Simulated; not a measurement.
# The cost of calculations on C4H8Cl2N2O2W

C4H8Cl2N2O2W has 19 atoms, and is taken here as neutral and with spin multiplicity 3, which need not be its ground state. A run at the PBE0-D4/def2-TZVP level (410 basis functions) took 60 s, on 4 threads of an Arm Neoverse V2.

Neighbour distances include: W–Cl 2.37 Å, W–O 1.73 Å, W–N 2.42 Å, C–N 1.29 to 1.44 Å. Single points, computed with an electronic-structure code. Settings: def2-TZVP (410 functions); unrestricted; no search from other starts; core potential. Each one ran with 4 threads of an Arm Neoverse V2.
- PBE-D4 (started from an earlier run): 62 s; energy −1404.23119 hartree
- r²SCAN-D4 (started from an earlier run): 59 s; energy −1404.78392 hartree
- PBE0-D4: 60 s; energy −1404.22359 hartree

No ratio to PBE-D4 is drawn for r²SCAN-D4 or PBE0-D4, because of different settings or a start from an earlier run.

The PBE0-D4 run was launched with `dft run in.yaml --threads 4 --pin off --events-out ev --progress --plain --max-ram 6963MiB`.

Each time is the wall time of a single run on a host shared with other jobs, which makes it rough. The program was a development build of December 2026, and later builds may differ in speed. Results belong to these settings; their convergence is not shown here.
